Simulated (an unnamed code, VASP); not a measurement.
# Sr3ScSb3: results and run times by method

The system is a crystal of composition Sr3ScSb3. A relaxation of cell and atoms at the r²SCAN+rVV10 level (7 atoms, 4×4×4 k mesh) finished in 2.0 min in the unnamed code, on 4 threads of an Arm Neoverse V1.

Starting cell: 7 atoms, space group R3m, edges of 6.304 Å, angles of 101.9°, 33.08 Å³ per atom. Relaxation of cell and atoms, run with the unnamed code. Settings: plane waves to 500 eV with PAW; a 4×4×4 k mesh; no spin polarisation. r²SCAN+rVV10 took 2.0 min on 4 threads of an Arm Neoverse V1. Result: relaxed volume 34.39 Å³/atom, no gap.

Starting cell: 7 atoms, space group P1, edges of 6.233, 6.312 and 6.346 Å, angles of 101.6°, 102.5° and 101.7°, 32.96 Å³ per atom. Relaxation of cell and atoms, computed with VASP 6.6.1. Settings: plane waves to 500 eV with PAW (Sb, Sc_sv, Sr_sv); a 4×4×4 k mesh; no spin polarisation; PBEsol. Result: relaxed volume 33.10 Å³/atom, no gap.

The r²SCAN+rVV10 run was launched with `dft run input.yaml --threads 4 --pin off --max-ram 4608MiB --backend cpu --events-out ev --progress --plain --runs-dir out`.

Each time is the wall time of a single run on a shared host, where other jobs can slow it. The times of the unnamed code are those of a development build of December 2026. The results hold for the settings shown, and need not be converged.
